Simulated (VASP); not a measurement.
# ScTl: results and run times by method

The system is a crystal of composition ScTl. A run at the r²SCAN level (2 atoms, 10×10×10 k mesh) needed 1.9 min in VASP, with 1 MPI rank on an Intel Xeon (Emerald Rapids).

Starting cell: 2 atoms, space group Fm-3m, edges of 4.275 Å, angles of 60°, 27.63 Å³ per atom. Relaxation of cell and atoms, run with VASP 6.6.1. Further output: populations. Settings: plane waves to 500 eV with PAW (Sc_sv, Tl_d); a 16×16×16 k mesh; spin-polarised. PBE took 7.0 min with 1 MPI rank on an AMD EPYC (Zen 5). Result: relaxed volume 26.65 Å³/atom, no gap, net moment 0.47 μB.

Another cell: 2 atoms, space group Fm-3m, edges of 4.190 Å, angles of 60°, 26.00 Å³ per atom. Single point, run with VASP 6.6.1. Settings: plane waves to 550 eV with PAW (Sc_sv, Tl_d); a 10×10×10 k mesh; no spin polarisation. r²SCAN took 1.9 min with 1 MPI rank on an Intel Xeon (Emerald Rapids). Result: no gap, pressure 0.1 GPa.

The time of r²SCAN includes a first step with PBE, which took 23 s.

Each step of the r²SCAN run was launched with `mpirun -np 1 vasp_std > vasp.out`.

Each time is the wall time of a single run on a shared host, where other jobs can slow it. The results hold for the settings shown, and need not be converged.
